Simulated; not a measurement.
# The cost of calculations on Si2NH5O

Si2NH5O (SMILES O[SiH]=N[SiH3]) has 9 atoms, and is taken here as neutral and with spin multiplicity 1. A run at the r²SCAN-D4/def2-SVP level (89 basis functions) needed 2.3 s, on 2 threads of an Arm Neoverse N1. Every run below took under ten seconds.

Neighbour distances: Si–O 1.61 Å, Si–N 1.61 to 1.72 Å, Si–H 1.45 to 1.47 Å, O–H 0.95 Å. Single points, computed with an electronic-structure code. Each one ran with 2 threads of an Arm Neoverse N1.

| Method | Basis | Energy (hartree) | Wall time | Notes |
| --- | --- | --- | --- | --- |
| r²SCAN-D4 | def2-SVP (89 functions) | −711.59303 | 2.3 s | no search from other starts |
| HF | STO-3G (33 functions) | −701.63565 | 0.20 s |  |

No ratio is drawn from the two times, since the runs differ in settings.

The r²SCAN-D4/def2-SVP run was launched with `dft run input.yaml --threads 2 --pin off --max-ram 4350MiB --events-out events.jsonl --progress --plain --runs-dir runs`.

Times are wall-clock times, each measured once on a shared host, where other jobs can slow it. The program was a development build of December 2026, and later builds may differ in speed. Unless noted, its times include a search for a lower state from other starts. The results hold for the settings shown, and need not be converged.
